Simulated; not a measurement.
# C2H6BFN2 at 9 levels of theory: results, times and hardware

C2H6BFN2 (SMILES N=CC(N)BF) has 12 atoms, and is taken here as neutral and with spin multiplicity 1. A run at the CCSD(T)/def2-TZVPP level (270 basis functions) took 4.9 min, on 4 threads of an Arm Neoverse V1.

Neighbour distances include: B–F 1.32 Å, C–N 1.26 to 1.45 Å, C–C 1.51 Å, B–C 1.57 Å. Single points, computed with an electronic-structure code. Each run used 4 threads of an Arm Neoverse V1.

| Method | Basis | Energy (hartree) | Correlation energy (hartree) | HOMO–LUMO gap (eV) | Dipole (D) | Wall time | Notes |
| --- | --- | --- | --- | --- | --- | --- | --- |
| PBE-D4 | def2-TZVPP (270 functions) | −313.80571 | – | 3.45 | 2.24 | 2.8 s | also forces |
| r²SCAN-D4 | def2-TZVPP (270 functions) | −314.00454 | – | 4.02 | 2.27 | 5.5 s | also forces |
| B3LYP-D4 | def2-TZVPP (270 functions) | −314.19490 | – | 5.43 | 2.27 | 5.0 s | also forces |
| PBE0-D4 | def2-TZVPP (270 functions) | −313.82338 | – | 5.91 | – | 3.0 s |  |
| ωB97X-V | def2-TZVPP (270 functions) | −314.07469 | – | 10.63 | – | 8.5 s |  |
| B2PLYP | def2-TZVPP (270 functions) | −313.93728 | – | – | – | 6.5 s | 6 frozen orbitals |
| MP2 | def2-QZVPP (522 functions) | −313.58780 | −1.16681 | – | – | 38 s | 6 frozen orbitals |
| CCSD(T) | def2-TZVPP (270 functions) | −313.57102 | −1.16442 | – | – | 4.9 min | 6 frozen orbitals |

With matching settings and hardware, r²SCAN-D4/def2-TZVPP took about 2.0 times as long as PBE-D4/def2-TZVPP, and B3LYP-D4/def2-TZVPP about 1.8 times. No ratio to PBE-D4/def2-TZVPP is drawn for the other higher levels, since the runs differ in settings.

Neighbour distances at the start include: B–F 1.45 Å, C–N 1.23 to 1.51 Å, C–C 1.50 Å, B–C 1.61 Å. Geometry optimisations, computed with an electronic-structure code.

| Method | Basis | Energy (hartree) | Dipole (D) | Wall time | Hardware |
| --- | --- | --- | --- | --- | --- |
| PBE-D4 | def2-SVP (114 functions) | −313.43876 | 2.34 | 35 s | 4 threads, Arm Neoverse V1 |
| r²SCAN-D4 | STO-3G (36 functions) | −309.73948 | 2.62 | 2.3 min | 1 thread, Arm Neoverse V1 |
| B3LYP | STO-3G (36 functions) | −309.85189 | 2.61 | 2.7 min | 1 thread, Arm Neoverse N1 |

No ratio to PBE-D4/def2-SVP is drawn for r²SCAN-D4/STO-3G or B3LYP/STO-3G, since the runs differ in hardware and settings.

The CCSD(T)/def2-TZVPP run was launched with `dft run in.yaml --threads 4 --pin off --events-out ev --progress --plain --max-ram 10444MiB`.

Times are wall-clock times, each measured once on a host shared with other jobs, which makes it rough. The program was a development build of December 2026, and later builds may differ in speed. Unless noted, its times include a search for a lower state from other starts. The results hold for the settings shown, and need not be converged.
